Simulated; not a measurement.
# Pb2Se3: results and run times by method

Pb2Se3 has 5 atoms, and is taken here with a charge of +1 and with spin multiplicity 2. A run at the PBE0-D4/def2-TZVP level (244 basis functions) took 36 s, on 4 threads of an Arm Neoverse V1.

Neighbour distances: Pb–Pb 3.61 Å, Pb–Se 2.72 to 2.92 Å, Se–Se 2.42 Å. Single points, computed with an electronic-structure code. Settings: def2-TZVP (244 functions); unrestricted; no search from other starts; core potential. Each one ran with 4 threads of an Arm Neoverse V1.
- PBE-D4 (started from an earlier run): 12 s; energy −7589.37388 hartree
- r²SCAN-D4 (started from an earlier run): 31 s; energy −7590.51282 hartree
- PBE0-D4: 36 s; energy −7589.51935 hartree

No ratio to PBE-D4 is drawn for r²SCAN-D4 or PBE0-D4, because of different settings or a start from an earlier run.

The PBE0-D4 run was launched with `dft run in.yaml --threads 4 --pin off --events-out ev --progress --plain --max-ram 4787MiB`.

Each time is the wall time of a single run on a host shared with other jobs, which makes it rough. The times of the program are those of a development build of December 2026. The results hold for the settings shown, and need not be converged.
